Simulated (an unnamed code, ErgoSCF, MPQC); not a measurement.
# What PBE and CCSD(T) cost for B2H3F

B2H3F has 6 atoms, and is taken here as neutral and with spin multiplicity 1. A run at the CCSD(T)/def2-TZVPP level (135 basis functions) needed 8.0 s in the unnamed code, on 2 threads of an Arm Neoverse V2. Every run below took under five minutes.

Neighbour distances: B–F 1.33 Å, B–B 1.67 Å, B–H 1.20 to 1.21 Å. Single points, computed with the unnamed code. Settings: def2-TZVPP (135 functions). Hardware for each run: 2 threads of an Arm Neoverse V2.

| Method | Energy (hartree) | Correlation energy (hartree) | HOMO–LUMO gap (eV) | Wall time | Notes |
| --- | --- | --- | --- | --- | --- |
| PBE-D4 | −151.21127 | – | – | 0.75 s |  |
| r²SCAN-D4 | −151.31941 | – | – | 1.6 s |  |
| B3LYP-D4 | −151.42155 | – | – | 1.0 s |  |
| PBE0-D4 | −151.22831 | – | 6.10 | 0.90 s |  |
| ωB97M-V | −151.34204 | – | – | 3.0 s |  |
| CCSD(T) | −151.10973 | −0.48574 | – | 8.0 s | 3 frozen orbitals |

On like hardware and at like settings, ωB97M-V took about 1.8 times as long as r²SCAN-D4, and CCSD(T) about 4.9 times. No ratio to r²SCAN-D4 is drawn for PBE0-D4, because of a very short run.

Another geometry was used too. Neighbour distances: B–F 1.32 Å, B–B 1.65 Å, B–H 1.17 to 1.19 Å. Single points, run with ErgoSCF 3.8. Hardware for each run: 1 thread of an Arm Neoverse N1.

| Method | Basis | Energy (hartree) | Dipole (D) | Wall time |
| --- | --- | --- | --- | --- |
| PBE | cc-pVDZ (57 functions) | −151.14371 | 0.66 | 29 s |
| PBE0 | 6-311+G** (84 functions) | −151.20422 | 1.01 | 62 s |

No ratio is drawn from the two times, since the runs differ in settings.

The geometry is the same as just above. Single points with forces, run with MPQC 2.3.1. Settings: started from an earlier run.

| Method | Basis | Energy (hartree) | HOMO–LUMO gap (eV) | Wall time | Hardware |
| --- | --- | --- | --- | --- | --- |
| PBE | TZ (Dunning) (51 functions) | −151.17170 | 3.67 | 25 s | 1 thread, Intel Xeon at 2.5 GHz (Skylake/Cascade Lake) |
| HF | def2-SVP (57 functions) | −150.43839 | 13.60 | 5.7 s | 1 thread, Arm Neoverse N1 |
| PBE0 | def2-SVP (57 functions) | −151.04496 | 6.18 | 45 s | 1 thread, Arm Neoverse N1 |

No ratio to PBE is drawn for PBE0/def2-SVP, since the runs differ in hardware and settings.

The CCSD(T)/def2-TZVPP run was launched with `dft run in.yaml --threads 2 --pin off --events-out ev --progress --plain --max-ram 4352MiB`.

Times are wall-clock times, each measured once on a host shared with other jobs, which makes it rough. The unnamed code was a development build of December 2026, and later builds may differ in speed. Unless noted, its times include a search for a lower state from other starts. The results hold for the settings shown, and need not be converged.
